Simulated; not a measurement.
# The cost of calculations on CH8OSiSn

CH8OSiSn (SMILES C[SiH2][O][SnH3]) has 12 atoms, and is taken here as neutral and with spin multiplicity 3, which need not be its ground state. A run at the PBE0/def2-TZVPD level (248 basis functions) took 25 s, on 2 threads of an Intel Xeon Gold 6455B (Sapphire Rapids). Every run below took under a minute.

Neighbour distances include: Sn–O 1.99 Å, Si–O 1.66 Å, Si–C 1.88 Å, Sn–H 1.71 to 1.72 Å. Single point, computed with an electronic-structure code. Settings: def2-TZVPD (248 functions); unrestricted; core potential. PBE0 took 25 s on 2 threads of an Intel Xeon Gold 6455B (Sapphire Rapids). Result: energy −621.57398 hartree.

Another geometry was used too. Neighbour distances include: Sn–O 1.93 Å, Si–O 1.62 Å, Si–C 1.89 Å, Sn–H 1.66 Å. Single point, computed with an electronic-structure code. Settings: def2-SVP (112 functions); unrestricted; no search from other starts; core potential. r²SCAN-D4 took 3.3 s on 2 threads of an Intel Xeon Gold 6455B (Sapphire Rapids). Result: energy −621.54340 hartree.

The PBE0/def2-TZVPD run was launched with `dft run input.yaml --threads 2 --pin off --max-ram 4350MiB --events-out events.jsonl --progress --plain --runs-dir runs`.

Times are wall-clock times, each measured once on a host shared with other jobs, which makes it rough. The times of the program are those of a development build of December 2026. Unless noted, its times include a search for a lower state from other starts. Results belong to these settings; their convergence is not shown here.
